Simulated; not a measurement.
# The cost of calculations on Cd48S49

The system is a supercell of composition Cd48S49 with a charge of +1 per cell. A run at the HSE06 level (97 atoms, 1×1×1 shifted k mesh) took 3.3 min, on one NVIDIA GB200 GPU and 8 threads of an Arm Neoverse V2. Every run below took under five minutes.

Cell: 97 atoms, edges of 12.371, 14.284 and 13.421 Å, angles of 90°, 24.45 Å³ per atom. Single point with forces, populations and analysis of states, computed with an electronic-structure code. Settings: plane waves to 420 eV with PAW; a 1×1×1 shifted k mesh; spin-polarised; symmetry off. HSE06 took 3.3 min on one NVIDIA GB200 GPU and 8 threads of an Arm Neoverse V2. Result: largest force 0.228 eV/Å.

At one k point in this cell, the results of HSE06 may be off.

Starting cell: 97 atoms, edges of 12.371, 14.284 and 13.421 Å, angles of 90°, 24.45 Å³ per atom. Its atoms' positions may differ from those above. Relaxation of the atoms, computed with an electronic-structure code. Further output: populations. Settings: plane waves to 420 eV with PAW; a 1×1×1 shifted k mesh; spin-polarised; symmetry off. PBEsol took 9.2 s on one NVIDIA GB200 GPU and 8 threads of an Arm Neoverse V2. Result: gap 0.44 eV, net moment 3.00 μB.

The HSE06 run was launched with `dft run in.yaml --threads 8 --pin off --max-ram 118750MiB --runs-dir r --events-out ev --progress --plain --backend cuda --devices 0, --max-vram 170GiB`.

Each time is the wall time of a single run on a host shared with other jobs, which makes it rough. Other jobs may have used the GPU too. The times of the program are those of a development build of December 2026. With spin, its times can include a search for a lower state. Gaps lie between the cell's highest filled and lowest empty level on the k mesh. The results hold for the settings shown, and need not be converged.
